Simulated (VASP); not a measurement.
# What PBE and PBE0 cost for NiAl16N16

The system is a supercell of composition NiAl16N16 with a charge of +1 per cell. A run at the PBE0 level (33 atoms, 1×1×1 k mesh) took 18 min in VASP, with 1 MPI rank on an AMD EPYC (Zen 3).

Cell: 33 atoms, edges of 6.260, 6.260 and 10.035 Å, angles of 90°, 90° and 120°, 10.32 Å³ per atom. Single points with forces, stress and populations, computed with VASP 6.6.1. Settings: plane waves to 520 eV with PAW (Al, N, Ni); a 1×1×1 k mesh; spin-polarised; total moment held.
- PBE (also fields on a grid): 6.3 min with 1 MPI rank on an Intel Xeon Platinum 8259CL (Cascade Lake); largest force 0.034 eV/Å, net moment 1.00 μB
- PBE0 (PRECFOCK = Fast): 18 min with 1 MPI rank on an AMD EPYC (Zen 3); largest force 0.383 eV/Å, net moment 1.00 μB

No cost ratio is given, since the runs differ in hardware and settings. The time of PBE0 includes a first step with PBE, which took 6.1 min.

Each step of the PBE0 run was launched with `mpirun -np 1 vasp_gam > vasp.out`.

Times are wall-clock times, each measured once on a host shared with other jobs, which makes it rough. The 1×1×1 mesh is coarse, and a denser one would cost more. Results belong to these settings; their convergence is not shown here.
